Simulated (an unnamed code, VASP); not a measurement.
# Be25O24F at 3 levels of theory: results, times and hardware

The system is a slab of composition Be25O24F. A run at the HSE06 level (50 atoms, 1×1×1 k mesh) took 56 min in VASP, with 4 MPI ranks on an Intel Xeon Platinum 8488C (Sapphire Rapids).

Cell: 50 atoms, edges of 13.334, 13.334 and 15.000 Å, angles of 90°, 90° and 120°. Single points with forces, stress and populations, computed with VASP 6.6.1. Settings: a 1×1×1 k mesh; spin-polarised.

| Method | Basis | Gap (eV) | Largest force (eV/Å) | Net moment (μB) | Wall time | Hardware | Notes |
| --- | --- | --- | --- | --- | --- | --- | --- |
| PBEsol | PAW (Be, F, O), 520 eV | 0.97 | 0.041 | 1.00 | 4.4 min | 1 × NVIDIA H100 + 1 MPI rank, AMD EPYC 7R13 (Zen 3) |  |
| r²SCAN | PAW (Be, F, O), 580 eV | 1.34 | 0.108 | 1.00 | 9.1 min | 1 × NVIDIA H100 + 4 MPI ranks, AMD EPYC 7R13 (Zen 3) |  |
| HSE06 | PAW (Be, F, O), 520 eV | 1.60 | 0.086 | 1.00 | 56 min | 4 MPI ranks, Intel Xeon Platinum 8488C (Sapphire Rapids) | PRECFOCK = Fast; also fields on a grid |

No ratio to PBEsol is drawn for r²SCAN or HSE06, since the runs differ in hardware and settings. The gap is 0.63 eV wider with HSE06 than with PBEsol. The times of r²SCAN and HSE06 include a first step with PBE, which took 4.6 min and 6.2 min. A busy host probably lengthened the runs of PBEsol and r²SCAN.

The cell is the same as above. Single points with forces, populations and analysis of states, run with the unnamed code. Settings: a 1×1×1 k mesh; spin-polarised. Each run used one NVIDIA GB300 GPU and 8 threads of an Arm Neoverse V2.

| Method | Basis | Gap (eV) | Largest force (eV/Å) | Net moment (μB) |
| --- | --- | --- | --- | --- |
| r²SCAN | PAW, 500 eV | 1.35 | 0.036 | 1.00 |
| HSE06 | PAW, 420 eV | 1.58 | 0.075 | 1.00 |

Each step of the HSE06 (VASP) run was launched with `mpirun -np 4 vasp_gam > vasp.out`.

Each time is the wall time of a single run on a host shared with other jobs, which makes it rough. Other jobs may have used the GPU too. Gaps lie between the cell's highest filled and lowest empty level on the k mesh. The results hold for the settings shown, and need not be converged.
